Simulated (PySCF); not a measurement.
# C2H7F5Ge3 at 2 levels of theory: results, times and hardware

C2H7F5Ge3 (SMILES FC(F)(F)[C](F)(F)[GeH2][GeH2][GeH3]) has 17 atoms, and is taken here as neutral and with spin multiplicity 1. An NMR calculation at the PBE0/pcSseg-1 level (277 basis functions) took 3.4 min in PySCF, on 1 thread of an Arm Neoverse N1. Every run below took under five minutes.

Neighbour distances include: Ge–Ge 2.42 Å, Ge–C 2.01 Å, C–F 1.32 to 1.36 Å, C–C 1.53 Å. NMR calculations, computed with PySCF 2.14.0 (with in-house routines). Settings: pcSseg-1 (277 functions); density fitting. Each run used 1 thread of an Arm Neoverse N1.

| Method | Mean C shielding (ppm) | Mean H shielding (ppm) | HOMO–LUMO gap (eV) | Wall time | Notes |
| --- | --- | --- | --- | --- | --- |
| PBE0 | 58.1 | 27.31 | 7.80 | 3.4 min | also field gradients and fields on a grid |
| WP04 | 41.3 | 28.03 | 7.00 | 2.9 min |  |

No cost ratio is given, since the runs differ in settings.

Each time is the wall time of a single run on a shared host, where other jobs can slow it. The results hold for the settings shown, and need not be converged.
